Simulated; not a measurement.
# Timings for SiSbH4O4Cl3: PBE, CCSD(T) and more

SiSbH4O4Cl3 has 13 atoms, and is taken here as neutral and with spin multiplicity 1. A run at the CCSD(T)/def2-SVP level (146 basis functions) needed 15 s, on 8 threads of an Intel Xeon 6975P-C (Granite Rapids). Every run below took under a minute.

Neighbour distances: Sb–Cl 2.36 to 2.58 Å, Sb–O 2.18 Å, Si–O 1.62 to 1.75 Å, O–H 0.96 to 0.98 Å. Single points, computed with an electronic-structure code. Settings: core potential. Each run used 8 threads of an Intel Xeon 6975P-C (Granite Rapids).

| Method | Basis | Energy (hartree) | Dipole (D) | Wall time | Notes |
| --- | --- | --- | --- | --- | --- |
| LDA | def2-TZVPP | −2206.09105 | 2.45 | 2.0 s | also forces |
| PBE-D4 | def2-TZVPP | −2213.18452 | 2.47 | 2.4 s | also forces |
| B97M-V | def2-TZVPP | −2213.67618 | 2.58 | 7.1 s | also forces |
| r²SCAN-D4 | def2-TZVPP | −2214.04189 | 2.54 | 4.4 s | also forces |
| B3LYP-D4 | def2-TZVPP | −2214.36676 | 2.57 | 6.8 s | also forces |
| PBE0-D4 | def2-TZVPP | −2213.32059 | 2.55 | 7.0 s | also forces |
| ωB97M-V | def2-TZVPP | −2213.99564 | 2.53 | 13 s | also forces |
| B2PLYP | def2-TZVPP | −2213.28925 | – | 7.7 s |  |
| MP2 | def2-TZVPP | −2211.00284 | – | 6.5 s |  |
| CCSD(T) | def2-SVP (146 functions) | −2209.45300 | – | 15 s |  |

On like hardware and at like settings, r²SCAN-D4/def2-TZVPP took about 1.8 times as long as PBE-D4/def2-TZVPP, and ωB97M-V/def2-TZVPP about 5.1 times. No ratio to PBE-D4/def2-TZVPP is drawn for B2PLYP/def2-TZVPP, MP2/def2-TZVPP or CCSD(T)/def2-SVP, since the runs differ in settings.

The CCSD(T)/def2-SVP run was launched with `dft run input.yaml --threads 8 --pin off --max-ram 18432MiB --backend cpu --events-out ev --progress --plain --runs-dir out`.

Times are wall-clock times, each measured once on a host shared with other jobs, which makes it rough. The program was a development build of December 2026, and later builds may differ in speed. Unless noted, its times include a search for a lower state from other starts. Results belong to these settings; their convergence is not shown here.
